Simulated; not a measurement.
# Timings for BSnSiPH8: SVWN5 and B97

BSnSiPH8 (SMILES B[P]([SiH3])[SnH3]) has 12 atoms, and is taken here as neutral and with spin multiplicity 3, which need not be its ground state. A run at the B97/def2-mTZVPP level (149 basis functions) needed 41 s, on 4 threads of an Intel Xeon 6975P-C (Granite Rapids). Every run below took under a minute.

Neighbour distances include: Sn–P 2.61 Å, Si–P 2.35 Å, B–P 1.94 Å, Sn–H 1.79 Å. The geometry need not be a minimum. Single point with forces, run with an electronic-structure code. Settings: def2-mTZVPP (149 functions); unrestricted; core potential. B97 took 41 s on 4 threads of an Intel Xeon 6975P-C (Granite Rapids). Result: energy −874.59529 hartree, dipole 3.29 D.

Another geometry was used too. Neighbour distances include: Sn–P 2.64 Å, Si–P 2.18 Å, B–P 1.88 Å, Sn–H 1.50 to 1.63 Å. No bond of normal length joins BSnSiPH6, H and H, which come within 1.87 Å. The geometry need not be a minimum. Single point, computed with an electronic-structure code. Settings: def2-SVP (116 functions); unrestricted; core potential. SVWN5 took 2.5 s on 4 threads of an Intel Xeon 6975P-C (Granite Rapids). Result: energy −871.21840 hartree.

The B97/def2-mTZVPP run was launched with `dft run in.yaml --threads 4 --pin off --events-out ev --progress --plain --max-ram 10444MiB`.

Each time is the wall time of a single run on a shared host, where other jobs can slow it. The program was a development build of December 2026, and later builds may differ in speed. Unless noted, its times include a search for a lower state from other starts. The results hold for the settings shown, and need not be converged.
